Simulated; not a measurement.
# The cost of calculations on C9H8BiF3NO2

C9H8BiF3NO2 (SMILES CC1=CC(C(F)(F)c2ccc[nH]2)=[O+][Bi]([F])[O]1) has 24 atoms, and is taken here with a charge of +1 and with spin multiplicity 1. A run at the B2PLYP/def2-TZVP level (563 basis functions) took 41 s, on 8 threads of an Arm Neoverse V2.

Neighbour distances include: Bi–F 2.01 Å, Bi–O 2.14 to 2.16 Å, C–F 1.35 to 1.36 Å, C–O 1.30 to 1.31 Å. Single point, computed with an electronic-structure code. Settings: def2-TZVP (563 functions); core potential. PBE0-D4 took 20 s on 8 threads of an AMD EPYC 7R43 (Zen 3). Result: energy −1066.40091 hartree.

Neighbour distances include: Bi–F 2.01 Å, Bi–O 2.14 to 2.16 Å, C–F 1.35 to 1.36 Å, C–O 1.30 to 1.31 Å. Single point, run with an electronic-structure code. Settings: def2-TZVP (563 functions); no search from other starts; core potential. B2PLYP (19 frozen orbitals) took 41 s on 8 threads of an Arm Neoverse V2. Result: energy −1066.46194 hartree.

The B2PLYP run was launched with `dft run input.yaml --threads 8 --pin off --max-ram 27840MiB --events-out events.jsonl --progress --plain --runs-dir runs`.

Each time is the wall time of a single run on a host shared with other jobs, which makes it rough. The program was a development build of December 2026, and later builds may differ in speed. Unless noted, its times include a search for a lower state from other starts. The results hold for the settings shown, and need not be converged.
